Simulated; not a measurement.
The cost of calculations on GaSi52

The system is a supercell of composition GaSi52 with a charge of −1 per cell. A run at the HSE06 level (53 atoms, 1×1×1 shifted k mesh) finished in 11 s, on one NVIDIA H100 GPU and 4 threads of an AMD EPYC 7R13 (Zen 3), building on an earlier run.

Cell: 53 atoms, edges of 11.603 Å, angles of 60°, 20.84 Å³ per atom. Single points with forces, run with an electronic-structure code. Settings: no spin polarisation. Each run used one NVIDIA H100 GPU and 4 threads of an AMD EPYC 7R13 (Zen 3).

Method  Basis                         k mesh         Gap (eV)  Largest force (eV/Å)  Wall time  Notes
PBE     PAW (an earlier set), 420 eV  2×2×2 shifted  0.18      0.013                 4.0 s      started from an earlier run; also populations and analysis of states
r²SCAN  PAW (an earlier set), 500 eV  2×2×2 shifted  0.18      0.227                 2.4 s
HSE06   PAW (an earlier set), 420 eV  1×1×1 shifted  –         0.531                 11 s       started from an earlier run; also populations and analysis of states

No ratio to PBE is drawn for r²SCAN or HSE06, since the runs differ in settings. At one k point in this cell, the results of HSE06 may be off.

Times are wall-clock times, each measured once on a host shared with other jobs, which makes it rough. Other jobs may have used the GPU too. The program was a development build of December 2026, and later builds may differ in speed. Gaps lie between the cell's highest filled and lowest empty level on the k mesh. Results belong to these settings; their convergence is not shown here.
